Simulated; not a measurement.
C3H7GeNS at 3 levels of theory: results, times and hardware

C3H7GeNS (SMILES C[CH](C#N)[GeH2][SH]) has 13 atoms, and is taken here as neutral and with spin multiplicity 1. A run at the CCSD(T)/def2-SVP level (141 basis functions) finished in 48 s, on 2 threads of an Intel Xeon at 2.7 GHz. Every run below took under a minute.

Neighbour distances include: Ge–S 2.24 Å, Ge–C 2.01 Å, C–N 1.16 Å, C–C 1.46 to 1.54 Å. Single points, computed with an electronic-structure code. Hardware for each run: 2 threads of an Intel Xeon at 2.7 GHz.

Method   Basis                       Energy (hartree)  Correlation energy (hartree)  Wall time  Notes
MP2      def2-TZVPP (312 functions)  −2646.24608       −1.12248                      21 s       18 frozen orbitals
CCSD(T)  def2-SVP (141 functions)    −2645.53645       −1.00985                      48 s       18 frozen orbitals

No cost ratio is given, since the runs differ in settings.

Another geometry was used too. Neighbour distances include: Ge–S 2.20 Å, Ge–C 2.03 Å, C–N 1.15 Å, C–C 1.43 to 1.53 Å. Single point, run with an electronic-structure code. Settings: def2-SVP (141 functions); no search from other starts. r²SCAN-D4 took 2.4 s on 2 threads of an Intel Xeon at 2.7 GHz. Result: energy −2647.83719 hartree.

The CCSD(T)/def2-SVP run was launched with:
    dft run input.yaml --threads 2 --pin off --max-ram 5220MiB --events-out events.jsonl --progress --plain --runs-dir runs

Times are wall-clock times, each measured once on a shared host, where other jobs can slow it. The times of the program are those of a development build of December 2026. Unless noted, its times include a search for a lower state from other starts. The results hold for the settings shown, and need not be converged.
